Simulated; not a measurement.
# The cost of calculations on GeSiH6SO

GeSiH6SO (SMILES [SiH3][O][GeH2][SH]) has 10 atoms, and is taken here as neutral and with spin multiplicity 1. A run at the CCSD(T)/def2-TZVPP level (247 basis functions) finished in 3.3 min, on 4 threads of an Arm Neoverse V1. Every run below took under five minutes.

Neighbour distances include: Ge–S 2.22 Å, Ge–O 1.77 Å, Si–O 1.64 Å, Ge–H 1.53 Å. Single points, computed with an electronic-structure code. Each one ran with 4 threads of an Arm Neoverse V1.

| Method | Basis | Energy (hartree) | Correlation energy (hartree) | HOMO–LUMO gap (eV) | Dipole (D) | Wall time | Notes |
| --- | --- | --- | --- | --- | --- | --- | --- |
| PBE-D4 | def2-TZVPP (247 functions) | −2842.93448 | – | 5.49 | 1.08 | 2.9 s | also forces |
| r²SCAN-D4 | def2-TZVPP (247 functions) | −2843.56019 | – | 6.12 | 1.11 | 6.0 s | also forces |
| B3LYP-D4 | def2-TZVPP (247 functions) | −2843.76380 | – | 7.17 | 1.07 | 6.0 s | also forces |
| PBE0-D4 | def2-TZVPP (247 functions) | −2843.05595 | – | 7.67 | – | 4.1 s |  |
| ωB97X-V | def2-TZVPP (247 functions) | −2843.33915 | – | 12.08 | – | 10 s |  |
| B2PLYP | def2-TZVPP (247 functions) | −2842.99211 | – | – | – | 6.5 s | 20 frozen orbitals |
| MP2 | def2-QZVPP (466 functions) | −2841.51433 | −1.10584 | – | – | 31 s | 20 frozen orbitals |
| CCSD(T) | def2-TZVPP (247 functions) | −2841.21593 | −0.87436 | – | – | 3.3 min | 20 frozen orbitals |

On like hardware and at like settings, r²SCAN-D4/def2-TZVPP took about 2.1 times as long as PBE-D4/def2-TZVPP, and B3LYP-D4/def2-TZVPP about 2.1 times. No ratio to PBE-D4/def2-TZVPP is drawn for the other higher levels, since the runs differ in settings.

The CCSD(T)/def2-TZVPP run was launched with `dft run in.yaml --threads 4 --pin off --events-out ev --progress --plain --max-ram 10444MiB`.

Times are wall-clock times, each measured once on a shared host, where other jobs can slow it. The program was a development build of December 2026, and later builds may differ in speed. Unless noted, its times include a search for a lower state from other starts. Results belong to these settings; their convergence is not shown here.
